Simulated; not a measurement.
# Y31AlN32 at 2 levels of theory: results, times and hardware

The system is a supercell of composition Y31AlN32 with a charge of +1 per cell. A run at the HSE06 level (64 atoms, 1×1×1 shifted k mesh) finished in 66 s, on one NVIDIA GB300 GPU and 8 threads of an Arm Neoverse V2. Every run below took under five minutes.

Cell: 64 atoms, edges of 9.713 Å, angles of 90°, 14.32 Å³ per atom. Single points with forces, populations and analysis of states, run with an electronic-structure code. Settings: a 1×1×1 shifted k mesh; spin-polarised; symmetry off. Each one ran with one NVIDIA GB300 GPU and 8 threads of an Arm Neoverse V2.

| Method | Basis | Gap (eV) | Largest force (eV/Å) | Net moment (μB) | Wall time |
| --- | --- | --- | --- | --- | --- |
| r²SCAN | PAW, 500 eV | 0.04 | 0.193 | 0.99 | 9.8 s |
| HSE06 | PAW, 420 eV | 0.30 | 0.279 | 1.00 | 66 s |

No ratio is drawn from the two times, since the runs differ in settings. At one k point in this cell, the results of HSE06 may be off.

The HSE06 run was launched with `dft run in.yaml --threads 8 --pin off --max-ram 118750MiB --runs-dir r --events-out ev --progress --plain --backend cuda --devices 0,`.

Times are wall-clock times, each measured once on a shared host, where other jobs can slow it. Other jobs may have used the GPU too. The times of the program are those of a development build of December 2026. With spin, its times can include a search for a lower state. Gaps lie between the cell's highest filled and lowest empty level on the k mesh. The results hold for the settings shown, and need not be converged.
